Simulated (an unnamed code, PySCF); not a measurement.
Timings for C4H14BN: LDA, CCSD(T) and more

C4H14BN (SMILES C[NH2+][B-](C)(C)C) has 20 atoms, and is taken here as neutral and with spin multiplicity 1. A run at the CCSD(T)/def2-SVP level (154 basis functions) needed 37 s in the unnamed code, on 4 threads of an Intel Xeon Platinum 8259CL (Cascade Lake).

Neighbour distances include: C–N 1.47 Å, B–N 1.67 Å, B–C 1.62 Å, N–H 1.02 Å. Single points, run with the unnamed code. Hardware for each run: 4 threads of an Intel Xeon Platinum 8259CL (Cascade Lake).

Method     Basis                       Energy (hartree)  Correlation energy (hartree)  HOMO–LUMO gap (eV)  Dipole (D)  Wall time  Notes
LDA        def2-TZVPP (382 functions)  −238.29281        –                             5.43                –           7.0 s
BLYP-D4    def2-TZVPP (382 functions)  −240.46193        –                             5.38                –           4.6 s
B97M-V     def2-TZVPP (382 functions)  −240.58828        –                             6.00                –           15 s
r²SCAN-D4  def2-TZVPP (382 functions)  −240.43079        –                             6.40                4.60        10 s       also forces
HSE06-D4   def2-TZVPP (382 functions)  −240.27283        –                             6.86                –           9.5 s
LC-ωPBE    def2-TZVPP (382 functions)  −240.43833        –                             12.45               –           8.5 s
PBE0-D4    def2-TZVPP (382 functions)  −240.28962        –                             7.63                –           7.0 s
PBE-QIDH   def2-TZVPP (382 functions)  −240.25034        –                             –                   –           20 s       6 frozen orbitals
MP2        def2-TZVPP (382 functions)  −239.93857        −1.07127                      –                   –           16 s       6 frozen orbitals
RPA@PBE    def2-TZVPP (382 functions)  −240.62786        −1.81605                      –                   –           20 s       6 frozen orbitals
CCSD(T)    def2-SVP (154 functions)    −239.59297        −0.98589                      –                   –           37 s       6 frozen orbitals

On like hardware and at like settings, PBE-QIDH/def2-TZVPP took about 2.9 times as long as LDA/def2-TZVPP, MP2/def2-TZVPP about 2.3 times and RPA@PBE/def2-TZVPP about 2.8 times. No ratio to LDA/def2-TZVPP is drawn for r²SCAN-D4/def2-TZVPP or CCSD(T)/def2-SVP, since the runs differ in settings.

Another geometry was used too. Neighbour distances include: C–N 1.46 Å, B–N 1.67 Å, B–C 1.62 Å, N–H 1.02 Å. NMR calculations, computed with PySCF 2.14.0 (with in-house routines). Settings: pcSseg-1 (172 functions); density fitting. Each run used 1 thread of an Intel Xeon Platinum 8259CL (Cascade Lake).

Method  Mean C shielding (ppm)  Mean H shielding (ppm)  HOMO–LUMO gap (eV)  Notes
KT2     169.9                   30.59                   5.66
PBE0    170.7                   30.70                   7.84                also field gradients and fields on a grid

The CCSD(T)/def2-SVP run was launched with:
    dft run in.yaml --threads 4 --pin off --events-out ev --progress --plain --max-ram 11315MiB

Each time is the wall time of a single run on a shared host, where other jobs can slow it. The unnamed code was a development build of December 2026, and later builds may differ in speed. Unless noted, its times include a search for a lower state from other starts. Results belong to these settings; their convergence is not shown here.
